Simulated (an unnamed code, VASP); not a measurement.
# How long does r²SCAN take for BaAg2GeS4?

The system is a crystal of composition BaAg2GeS4. A relaxation of cell and atoms at the r²SCAN level (8 atoms, 4×4×4 k mesh) needed 65 s in the unnamed code, on 2 threads of an AMD EPYC 9R45 (Zen 5), building on an earlier run.

Starting cell: 8 atoms, space group I222, edges of 6.379 Å, angles of 114.6°, 112.4° and 101.6°, 24.62 Å³ per atom. Relaxation of cell and atoms, run with the unnamed code. Further output: DOS, Bader charges, populations and fields on a grid. Settings: plane waves to 500 eV with PAW; a 4×4×4 k mesh; no spin polarisation; started from an earlier run. r²SCAN took 65 s on 2 threads of an AMD EPYC 9R45 (Zen 5). Result: relaxed volume 23.89 Å³/atom, gap 1.07 eV.

Another cell: 8 atoms, space group I222, edges of 6.387 Å, angles of 116.3°, 112° and 100.5°, 24.58 Å³ per atom. Single point with forces and stress, computed with VASP 6.6.1. Settings: plane waves to 520 eV with PAW (Ag, Ba_sv, Ge_d, S); a 6×6×6 k mesh; no spin polarisation; PBE. Result: gap 0.67 eV, pressure 0.1 GPa, largest force 0.042 eV/Å.

The r²SCAN run was launched with `dft run input.yaml --threads 2 --pin off --max-ram 3584MiB --backend cpu --events-out ev --progress --plain --runs-dir out`.

Each time is the wall time of a single run on a shared host, where other jobs can slow it. The unnamed code was a development build of December 2026, and later builds may differ in speed. Gaps are read on the k mesh, which can miss the band edges. Results belong to these settings; their convergence is not shown here.
